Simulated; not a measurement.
# What r²SCAN and CCSD(T) cost for C2H2B

C2H2B (SMILES [BH-]1=C=C1) has 5 atoms, and is taken here with a charge of −1 and with spin multiplicity 1. A run at the CCSD(T)/def2-TZVPPD level (145 basis functions) finished in 8.7 s, on 2 threads of an Arm Neoverse V2. Every run below took under ten seconds.

Neighbour distances: C–C 1.39 Å, B–C 1.44 to 1.52 Å, C–H 1.09 Å, B–H 1.20 Å. Single points, run with an electronic-structure code. Hardware for each run: 2 threads of an Arm Neoverse V2.

| Method | Basis | Energy (hartree) | Correlation energy (hartree) | HOMO–LUMO gap (eV) | Wall time | Notes |
| --- | --- | --- | --- | --- | --- | --- |
| PBE0 | def2-TZVPD (129 functions) | −102.06378 | – | 3.27 | 1.3 s | also forces |
| CCSD(T) | def2-TZVPPD (145 functions) | −101.95367 | −0.45444 | – | 8.7 s | 3 frozen orbitals |

No cost ratio is given, since the runs differ in settings. The highest filled level lies above zero in at least one run, where the extra charge is then held only by the finite basis.

Another geometry was used too. Neighbour distances: C–C 1.41 Å, B–C 1.45 to 1.57 Å, C–H 1.11 Å, B–H 1.21 Å. Single point, run with an electronic-structure code. Settings: def2-SVPD (76 functions); no search from other starts. r²SCAN-D4 took 0.72 s on 2 threads of an Arm Neoverse V2. Result: energy −102.01928 hartree.

The CCSD(T)/def2-TZVPPD run was launched with `dft run input.yaml --threads 2 --pin off --max-ram 4350MiB --events-out events.jsonl --progress --plain --runs-dir runs`.

Times are wall-clock times, each measured once on a shared host, where other jobs can slow it. The program was a development build of December 2026, and later builds may differ in speed. Unless noted, its times include a search for a lower state from other starts. The results hold for the settings shown, and need not be converged.
